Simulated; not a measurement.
# Timings for GeSiH4F2: PBE, MP2 and more

GeSiH4F2 has 8 atoms, and is taken here with a charge of +1 and with spin multiplicity 2. A run at the MP2/def2-SVP level (98 basis functions) needed 2.8 s, on 1 thread of an Arm Neoverse V2. Every run below took under a minute.

Neighbour distances: Ge–Si 2.68 Å, Si–F 1.59 Å, Ge–H 1.52 Å, Si–H 1.48 Å. Single points, computed with an electronic-structure code. Settings: def2-SVP (98 functions); unrestricted. Each one ran with 1 thread of an Arm Neoverse V2.

| Method | Energy (hartree) | Correlation energy (hartree) | Wall time | Notes |
| --- | --- | --- | --- | --- |
| PBE | −2567.16410 | – | 5.1 s |  |
| r²SCAN | −2567.70948 | – | 14 s |  |
| HF | −2564.76288 | – | 2.5 s |  |
| B3LYP | −2567.88870 | – | 6.6 s |  |
| MP2 | −2565.44522 | −0.68233 | 2.8 s | 16 frozen orbitals |

No ratio to PBE is drawn for r²SCAN, B3LYP or MP2, because of searches for a lower state.

The MP2 run was launched with `dft run input.yaml --threads 1 --pin off --max-ram 3480MiB --events-out events.jsonl --progress --plain --runs-dir runs`.

Times are wall-clock times, each measured once on a host shared with other jobs, which makes it rough. The program was a development build of December 2026, and later builds may differ in speed. Unless noted, its times include a search for a lower state from other starts. Results belong to these settings; their convergence is not shown here.
